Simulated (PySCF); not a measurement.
# Timings for C4H9NOSi: CAM-B3LYP and PBE0

C4H9NOSi (SMILES [H]N=C[SiH]1CCCO1) has 16 atoms, and is taken here as neutral and with spin multiplicity 1. An NMR calculation at the PBE0/pcSseg-1 level (171 basis functions) needed 44 s in PySCF, on 1 thread of an Arm Neoverse N1. Every run below took under a minute.

Neighbour distances include: Si–O 1.68 Å, Si–C 1.89 Å, C–O 1.42 Å, C–N 1.27 Å. NMR calculations, computed with PySCF 2.14.0 (with in-house routines). Settings: pcSseg-1 (171 functions); density fitting. Each one ran with 1 thread of an Arm Neoverse N1.

| Method | Mean C shielding (ppm) | Mean H shielding (ppm) | HOMO–LUMO gap (eV) | Wall time | Notes |
| --- | --- | --- | --- | --- | --- |
| CAM-B3LYP | 104.9 | 26.99 | 8.68 | 54 s |  |
| PBE0 | 107.5 | 26.85 | 6.06 | 44 s | also field gradients |

No ratio is drawn from the two times, since the runs differ in settings.

Times are wall-clock times, each measured once on a shared host, where other jobs can slow it. The results hold for the settings shown, and need not be converged.
